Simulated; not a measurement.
# Ge2Si at 12 levels of theory: results, times and hardware

Ge2Si has 3 atoms, and is taken here as neutral and with spin multiplicity 3, which need not be its ground state. A run at the CCSDT(Q)/cc-pVTZ level (120 basis functions) finished in 41 s, on one NVIDIA H100 GPU and 2 threads of an AMD EPYC 7R13 (Zen 3). Every run below took under five minutes.

Neighbour distances: Ge–Ge 2.45 Å, Ge–Si 2.35 Å. Single points, run with an electronic-structure code.

| Method | Basis | Energy (hartree) | Correlation energy (hartree) | Wall time | Hardware | Notes |
| --- | --- | --- | --- | --- | --- | --- |
| PBE | cc-pVTZ (120 functions) | −4442.77081 | – | 6.0 s | 1 × NVIDIA H100 + 2 threads, AMD EPYC 7R13 (Zen 3) | unrestricted |
| r²SCAN | cc-pVTZ (120 functions) | −4443.48962 | – | 13 s | 1 × NVIDIA H100 + 2 threads, AMD EPYC 7R13 (Zen 3) | unrestricted |
| HF | cc-pVTZ (120 functions) | −4439.69571 | – | 30 s | 1 thread, AMD EPYC 7R13 (Zen 3) | unrestricted |
| HSE06 | cc-pVTZ (120 functions) | −4442.88691 | – | 5.5 s | 1 × NVIDIA H100 + 2 threads, AMD EPYC 7R13 (Zen 3) | unrestricted |
| PBE0 | cc-pVTZ (120 functions) | −4442.89121 | – | 4.4 s | 1 × NVIDIA H100 + 2 threads, AMD EPYC 7R13 (Zen 3) | unrestricted |
| ωB97M-V | cc-pVTZ (120 functions) | −4443.28459 | – | 4.9 s | 1 × NVIDIA H100 + 2 threads, AMD EPYC 7R13 (Zen 3) | unrestricted |
| B2PLYP | cc-pVTZ (120 functions) | −4442.59195 | – | 5.5 s | 1 × NVIDIA H100 + 2 threads, AMD EPYC 7R13 (Zen 3) | 33 frozen orbitals; unrestricted |
| MP2 | cc-pVDZ (72 functions) | −4439.77285 | −0.22935 | 49 s | 1 thread, Arm Neoverse V1 | 33 frozen orbitals; unrestricted |
| RPA@PBE | cc-pVTZ (120 functions) | −4440.14396 | −0.49856 | 7.0 s | 1 × NVIDIA H100 + 2 threads, AMD EPYC 7R13 (Zen 3) | 33 frozen orbitals; unrestricted |
| SC-NEVPT2(10,10) | cc-pVDZ (72 functions) | −4439.78279 | – | 2.5 min | 1 thread, Arm Neoverse V1 | frozen core; restricted open-shell |
| CCSD(T) | cc-pVTZ (120 functions) | −4440.01882 | −0.32311 | 23 s | 1 × NVIDIA H100 + 2 threads, AMD EPYC 7R13 (Zen 3) | 33 frozen orbitals; unrestricted |
| CCSDT(Q) | cc-pVTZ (120 functions) | −4440.02277 | −0.32706 | 41 s | 1 × NVIDIA H100 + 2 threads, AMD EPYC 7R13 (Zen 3) | 33 frozen orbitals; unrestricted |

No ratio to PBE/cc-pVTZ is drawn for the higher levels, because of different hardware or settings or searches for a lower state. CCSDT(Q)/cc-pVTZ lies 3.95 millihartree below CCSD(T)/cc-pVTZ.

The CCSDT(Q)/cc-pVTZ run was launched with `dft run in.yaml --threads 2 --pin off --events-out ev --progress --plain --max-ram 24576MiB --backend cuda --devices 0, --max-vram 18GiB`.

Each time is the wall time of a single run on a shared host, where other jobs can slow it. Other jobs may have used the GPU too. The program was a development build of December 2026, and later builds may differ in speed. Unless noted, its times include a search for a lower state from other starts. The results hold for the settings shown, and need not be converged.
